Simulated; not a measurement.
The cost of calculations on C2H6F2Si

C2H6F2Si has 11 atoms, and is taken here with a charge of −1 and with spin multiplicity 2. A run at the PBE0-D4/def2-TZVPD level (251 basis functions) finished in 25 s, on 4 threads of an Intel Xeon at 2.5 GHz, building on an earlier run. Every run below took under a minute.

Neighbour distances: Si–F 1.62 Å, Si–C 1.85 Å, C–H 1.10 Å. Single points, run with an electronic-structure code. Settings: def2-TZVPD (251 functions); unrestricted; no search from other starts; started from an earlier run. Hardware for each run: 4 threads of an Intel Xeon at 2.5 GHz.

Method     Energy (hartree)  Wall time
PBE-D4     −568.82340        13 s
r²SCAN-D4  −569.11347        20 s
PBE0-D4    −568.86142        25 s

No ratio to PBE-D4 is drawn for r²SCAN-D4 or PBE0-D4, because of a start from an earlier run. The highest filled level lies above zero in at least one run, where the extra charge is then held only by the finite basis.

The PBE0-D4 run was launched with:
    dft run in.yaml --threads 4 --pin off --events-out ev --progress --plain --max-ram 3916MiB

Times are wall-clock times, each measured once on a shared host, where other jobs can slow it. The times of the program are those of a development build of December 2026. Results belong to these settings; their convergence is not shown here.
